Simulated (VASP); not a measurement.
# Re2Zn at 4 levels of theory: results, times and hardware

The system is a crystal of composition Re2Zn. A run at the r²SCAN level (3 atoms, 8×8×8 k mesh) finished in 4.6 min in VASP, with 1 MPI rank on an Intel Xeon 6975P-C (Granite Rapids).

Cell: 3 atoms, space group Fm-3m, edges of 4.095 Å, angles of 60°, 16.18 Å³ per atom. Single points with bands on a path, run with VASP 6.6.1. Settings: plane waves to 520 eV with PAW (Re, Zn); an 8×8×8 k mesh; no spin polarisation. Each run used 1 MPI rank on an Intel Xeon 6975P-C (Granite Rapids).
- PBE: 72 s; no gap, pressure 0.3 GPa
- revPBE: 75 s; no gap, pressure 2.8 GPa
- r²SCAN: 4.6 min; no gap, pressure −4.6 GPa

No ratio to PBE is drawn for r²SCAN, since the runs differ in settings.

Starting cell: 3 atoms, space group Fm-3m, edges of 4.068 Å, angles of 60°, 15.87 Å³ per atom. Relaxation of cell and atoms, run with VASP 6.6.1. Settings: plane waves to 600 eV with PAW (Re, Zn); an 8×8×8 k mesh; no spin polarisation. r²SCAN-D4 took 6.3 min with 1 MPI rank on an Intel Xeon Platinum 8559C (Emerald Rapids). Result: relaxed volume 15.74 Å³/atom, no gap.

The r²SCAN run was launched with `mpirun -np 1 vasp_std > vasp.out`.

Each time is the wall time of a single run on a shared host, where other jobs can slow it. The results hold for the settings shown, and need not be converged.
